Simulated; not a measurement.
# CH5GaSi2: results and run times by method

CH5GaSi2 (SMILES C1=[SiH][GaH][SiH2]1) has 9 atoms, and is taken here as neutral and with spin multiplicity 1. A run at the r²SCAN-D4/def2-SVP level (107 basis functions) needed 1.4 s, on 2 threads of an Intel Xeon Platinum 8488C (Sapphire Rapids).

Neighbour distances include: Ga–Si 2.53 to 2.60 Å, Si–C 1.83 Å, Ga–H 1.76 Å, Si–H 1.49 to 1.50 Å. Single points, run with an electronic-structure code. Each run used 2 threads of an Intel Xeon Platinum 8488C (Sapphire Rapids).

| Method | Basis | Energy (hartree) | HOMO–LUMO gap (eV) | Wall time | Notes |
| --- | --- | --- | --- | --- | --- |
| r²SCAN-D4 | def2-SVP (107 functions) | −2544.32435 | 2.94 | 1.4 s | no search from other starts |
| HF | STO-3G (46 functions) | −2512.21622 | – | 0.62 s |  |

No ratio is drawn from the two times, since the runs differ in settings.

The r²SCAN-D4/def2-SVP run was launched with `dft run input.yaml --threads 2 --pin off --max-ram 4350MiB --events-out events.jsonl --progress --plain --runs-dir runs`.

Times are wall-clock times, each measured once on a shared host, where other jobs can slow it. The program was a development build of December 2026, and later builds may differ in speed. Unless noted, its times include a search for a lower state from other starts. Results belong to these settings; their convergence is not shown here.
